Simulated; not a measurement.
# What r²SCAN and CCSD(T) cost for C3H10NPSi

C3H10NPSi (SMILES C=C(C)[SiH](N)P) has 16 atoms, and is taken here as neutral and with spin multiplicity 1. A run at the CCSD(T)/def2-SVP level (142 basis functions) needed 15 s, on 4 threads of an Arm Neoverse V2. Every run below took under a minute.

Neighbour distances include: Si–P 2.27 Å, Si–N 1.73 Å, Si–C 1.88 Å, C–C 1.34 to 1.50 Å. Single points, run with an electronic-structure code. Each one ran with 4 threads of an Arm Neoverse V2.
- MP2 (def2-TZVPP, 348 functions; 14 frozen orbitals): 6.9 s; energy −804.65404 hartree, correlation energy −0.99743 hartree
- CCSD(T) (def2-SVP, 142 functions; 14 frozen orbitals): 15 s; energy −804.14645 hartree, correlation energy −0.90986 hartree

No cost ratio is given, since the runs differ in settings.

Another geometry was used too. Neighbour distances include: Si–P 2.25 Å, Si–N 1.72 Å, Si–C 1.90 Å, C–C 1.33 to 1.50 Å. Single point, computed with an electronic-structure code. Settings: def2-SVP (142 functions); no search from other starts. r²SCAN-D4 took 1.5 s on 4 threads of an Arm Neoverse V2. Result: energy −805.45925 hartree.

The CCSD(T)/def2-SVP run was launched with `dft run input.yaml --threads 4 --pin off --max-ram 7830MiB --events-out events.jsonl --progress --plain --runs-dir runs`.

Each time is the wall time of a single run on a host shared with other jobs, which makes it rough. The times of the program are those of a development build of December 2026. Unless noted, its times include a search for a lower state from other starts. The results hold for the settings shown, and need not be converged.
